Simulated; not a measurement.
# How long does CCSD(T) take for C9H20?

C9H20 (SMILES CC(C)C(C)C(C)(C)C) has 29 atoms, and is taken here as neutral and with spin multiplicity 1. A run at the CCSD(T)/def2-TZVPP level (559 basis functions) finished in 2.3 min, on one NVIDIA H100 GPU and 5 threads of an AMD EPYC 7R13 (Zen 3). Every run below took under five minutes.

Neighbour distances: C–C 1.52 to 1.55 Å, C–H 1.09 to 1.10 Å. Single points, run with an electronic-structure code. Hardware for each run: one NVIDIA H100 GPU and 5 threads of an AMD EPYC 7R13 (Zen 3).

| Method | Basis | Energy (hartree) | Correlation energy (hartree) | HOMO–LUMO gap (eV) | Dipole (D) | Wall time | Notes |
| --- | --- | --- | --- | --- | --- | --- | --- |
| BLYP-D4 | def2-TZVPP (559 functions) | −354.95801 | – | 7.04 | – | 10 s |  |
| revPBE-D4 | def2-TZVPP (559 functions) | −355.09813 | – | 7.17 | – | 12 s |  |
| B97M-V | def2-TZVPP (559 functions) | −355.16176 | – | 7.57 | – | 13 s |  |
| r²SCAN-D4 | def2-TZVPP (559 functions) | −354.92112 | – | 7.98 | 0.09 | 13 s | also forces |
| HSE06-D4 | def2-TZVPP (559 functions) | −354.69312 | – | 8.41 | – | 16 s |  |
| PBE0-D4 | def2-TZVPP (559 functions) | −354.71844 | – | 9.18 | – | 11 s |  |
| ωB97M-V | def2-TZVPP (559 functions) | −354.93036 | – | – | – | 14 s |  |
| B2PLYP | def2-TZVPP (559 functions) | −354.78736 | – | – | – | 12 s | 9 frozen orbitals |
| MP2 | def2-QZVPP (1113 functions) | −354.30762 | −1.70860 | – | – | 39 s | 9 frozen orbitals |
| RPA@PBE | def2-TZVPP (559 functions) | −355.20767 | −2.70959 | – | – | 13 s | 9 frozen orbitals |
| CCSD(T) | def2-TZVPP (559 functions) | −354.35886 | −1.77638 | – | – | 2.3 min | 9 frozen orbitals |

No ratio to BLYP-D4/def2-TZVPP is drawn for the higher levels, because of different settings or a GPU on a shared host. A busy host probably lengthened several of these runs.

The CCSD(T)/def2-TZVPP run was launched with `dft run in.yaml --threads 5 --pin off --events-out ev --progress --plain --max-ram 66560MiB --backend cuda --devices 0, --max-vram 37GiB`.

Each time is the wall time of a single run on a shared host, where other jobs can slow it. Other jobs may have used the GPU too. The program was a development build of December 2026, and later builds may differ in speed. Unless noted, its times include a search for a lower state from other starts. The results hold for the settings shown, and need not be converged.
